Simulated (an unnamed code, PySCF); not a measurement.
# Timings for C5H7FO3: r²SCAN and more

C5H7FO3 (SMILES O=C(O)C1(F)CCOC1) has 16 atoms, and is taken here as neutral and with spin multiplicity 1. An NMR calculation at the PBE0/pcSseg-1 level (188 basis functions) finished in PySCF.

Neighbour distances include: C–F 1.38 Å, C–O 1.20 to 1.41 Å, C–C 1.53 to 1.55 Å, O–H 0.97 Å. Single points, run with the unnamed code. Hardware for each run: 4 threads of an Arm Neoverse V1.

| Method | Basis | Energy (hartree) | Wall time | Notes |
| --- | --- | --- | --- | --- |
| r²SCAN-D4 | def2-SVP (161 functions) | −519.60463 | 2.9 s | no search from other starts |
| HF | STO-3G (52 functions) | −510.67522 | 0.33 s |  |

No ratio is drawn from the two times, since the runs differ in settings.

Another geometry was used too. Neighbour distances include: C–F 1.39 Å, C–O 1.20 to 1.41 Å, C–C 1.53 to 1.55 Å, O–H 0.97 Å. NMR calculation, computed with PySCF 2.14.0 (with in-house routines). Settings: pcSseg-1 (188 functions); density fitting; PBE0. Result: mean C shielding 91.9 ppm, mean H shielding 27.60 ppm, HOMO–LUMO gap 7.13 eV.

The r²SCAN-D4/def2-SVP run was launched with `dft run input.yaml --threads 4 --pin off --max-ram 7830MiB --events-out events.jsonl --progress --plain --runs-dir runs`.

Each time is the wall time of a single run on a shared host, where other jobs can slow it. The times of the unnamed code are those of a development build of December 2026. Unless noted, its times include a search for a lower state from other starts. Results belong to these settings; their convergence is not shown here.
